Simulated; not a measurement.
# Timings for In9Ga7P16: PBEsol and HSE06

The system is a periodic cell of composition In9Ga7P16. A run at the HSE06+SOC level (64 atoms, 1×1×1 k mesh) needed 9.0 min, on one NVIDIA H100 GPU and 4 threads of an AMD EPYC 7R13 (Zen 3). Every run below took under ten minutes.

Cell: 64 atoms, space group P1, edges of 11.371 Å, angles of 90°, 22.97 Å³ per atom. Single point with forces, populations, fields on a grid and analysis of states, computed with an electronic-structure code. Settings: plane waves to 420 eV with fully relativistic PAW; a 1×1×1 k mesh; noncollinear spin. HSE06+SOC took 9.0 min on one NVIDIA H100 GPU and 4 threads of an AMD EPYC 7R13 (Zen 3). Result: gap 1.77 eV, largest force 0.121 eV/Å.

Starting cell: 64 atoms, space group P1, edges of 11.369 Å, angles of 90°, 22.96 Å³ per atom. Relaxation of the atoms and part of the cell, computed with an electronic-structure code. Further output: populations. Settings: plane waves to 420 eV with PAW; a 1×1×1 shifted k mesh; no spin polarisation; symmetry off. PBEsol took 21 s on one NVIDIA H100 GPU and 4 threads of an AMD EPYC 7R13 (Zen 3). Result: relaxed volume 22.97 Å³/atom, gap 1.62 eV.

The HSE06+SOC run was launched with `dft run in.yaml --threads 4 --pin off --max-ram 61750MiB --runs-dir r --events-out ev --progress --plain --backend cuda --devices 0, --max-vram 37GiB`.

Each time is the wall time of a single run on a host shared with other jobs, which makes it rough. Other jobs may have used the GPU too. The times of the program are those of a development build of December 2026. With spin, its times can include a search for a lower state. Gaps are read on the k mesh, which can miss the band edges. Results belong to these settings; their convergence is not shown here.
